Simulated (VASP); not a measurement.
# How long does r²SCAN take for Ti3NO3?

The system is a supercell of composition Ti3NO3. A relaxation of cell and atoms at the r²SCAN level (7 atoms, 8×8×8 k mesh) took 21 min in VASP, with 1 MPI rank on an Intel Xeon.

Starting cell: 7 atoms, edges of 4.240 Å, angles of 90°, 10.89 Å³ per atom. Relaxations of cell and atoms, computed with VASP 6.6.1. Settings: no spin polarisation.
- PBE (plane waves to 600 eV with PAW (N, O, Ti_sv); 10×10×10 mesh): 2.8 min with 4 MPI ranks on an Intel Xeon Platinum 8488C (Sapphire Rapids); relaxed volume 10.12 Å³/atom, no gap
- r²SCAN (plane waves to 660 eV with PAW (N, O, Ti_sv); 8×8×8 mesh): 21 min with 1 MPI rank on an Intel Xeon; relaxed volume 9.99 Å³/atom, no gap

No cost ratio is given, since the runs differ in hardware and settings. The time of r²SCAN includes a first relaxation with PBE, which took 6.5 min.

Each step of the r²SCAN run was launched with `mpirun -np 1 vasp_std > vasp.out`.

Times are wall-clock times, each measured once on a host shared with other jobs, which makes it rough. The results hold for the settings shown, and need not be converged.
